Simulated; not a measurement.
# How long does PBE0 take for CrS3O?

CrS3O has 5 atoms, and is taken here with a charge of −1 and with spin multiplicity 2. A run at the PBE0-D4/def2-TZVPD level (226 basis functions) took 17 s, on 4 threads of an Arm Neoverse V2, building on an earlier run. Every run below took under a minute.

Neighbour distances: Cr–S 2.12 Å, Cr–O 1.59 Å. Single points, run with an electronic-structure code. Settings: def2-TZVPD (226 functions); unrestricted; no search from other starts; started from an earlier run. Hardware for each run: 4 threads of an Arm Neoverse V2.
- PBE-D4: 5.5 s; energy −2313.77857 hartree
- r²SCAN-D4: 14 s; energy −2314.41288 hartree
- PBE0-D4: 17 s; energy −2313.78008 hartree

No ratio to PBE-D4 is drawn for r²SCAN-D4 or PBE0-D4, because of a start from an earlier run. ⟨S²⟩ of the unrestricted determinant reaches 1.09, against 0.75 for a pure spin state.

The PBE0-D4 run was launched with `dft run in.yaml --threads 4 --pin off --events-out ev --progress --plain --max-ram 3916MiB`.

Each time is the wall time of a single run on a host shared with other jobs, which makes it rough. The program was a development build of December 2026, and later builds may differ in speed. The results hold for the settings shown, and need not be converged.
